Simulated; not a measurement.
# C2Ta2 at 3 levels of theory: results, times and hardware

C2Ta2 has 4 atoms, and is taken here with a charge of −1 and with spin multiplicity 2. A run at the PBE0-D4/def2-TZVPD level (160 basis functions) finished in 10 s, on 4 threads of an Arm Neoverse V2, building on an earlier run.

Neighbour distances: Ta–Ta 2.53 Å, Ta–C 1.93 Å. Single points, computed with an electronic-structure code. Settings: def2-TZVPD (160 functions); unrestricted; no search from other starts; core potential; started from an earlier run. Hardware for each run: 4 threads of an Arm Neoverse V2.
- PBE-D4: 3.3 s; energy −190.12051 hartree
- r²SCAN-D4: 21 s; energy −190.13519 hartree
- PBE0-D4: 10 s; energy −190.00000 hartree

No ratio to PBE-D4 is drawn for r²SCAN-D4 or PBE0-D4, because of a start from an earlier run. The highest filled level lies above zero in at least one run, where the extra charge is then held only by the finite basis.

The PBE0-D4 run was launched with `dft run in.yaml --threads 4 --pin off --events-out ev --progress --plain --max-ram 3916MiB`.

Times are wall-clock times, each measured once on a host shared with other jobs, which makes it rough. The times of the program are those of a development build of December 2026. Results belong to these settings; their convergence is not shown here.
